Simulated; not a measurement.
# What r²SCAN and CCSD(T) cost for C3H3N3S

C3H3N3S (SMILES C=Nc1ncsn1) has 10 atoms, and is taken here as neutral and with spin multiplicity 1. A run at the CCSD(T)/def2-SVP level (117 basis functions) took 16 s, on 2 threads of an Intel Xeon at 2.7 GHz.

Neighbour distances: N–S 1.67 Å, C–S 1.75 Å, C–N 1.28 to 1.39 Å, C–H 1.10 to 1.11 Å. Single points, computed with an electronic-structure code. Each one ran with 2 threads of an Intel Xeon at 2.7 GHz.
- MP2 (def2-TZVPP, 270 functions; 11 frozen orbitals): 13 s; energy −677.52908 hartree, correlation energy −1.23396 hartree
- CCSD(T) (def2-SVP, 117 functions; 11 frozen orbitals): 16 s; energy −676.90568 hartree, correlation energy −1.07905 hartree

No cost ratio is given, since the runs differ in settings.

Another geometry was used too. Neighbour distances: N–S 1.62 Å, C–S 1.73 Å, C–N 1.26 to 1.37 Å, C–H 1.07 to 1.09 Å. Single point, run with an electronic-structure code. Settings: def2-SVP (117 functions); no search from other starts. r²SCAN-D4 took 2.4 s on 2 threads of an Intel Xeon at 2.7 GHz. Result: energy −678.01322 hartree.

The CCSD(T)/def2-SVP run was launched with `dft run input.yaml --threads 2 --pin off --max-ram 4350MiB --events-out events.jsonl --progress --plain --runs-dir runs`.

Each time is the wall time of a single run on a shared host, where other jobs can slow it. The times of the program are those of a development build of December 2026. Unless noted, its times include a search for a lower state from other starts. The results hold for the settings shown, and need not be converged.
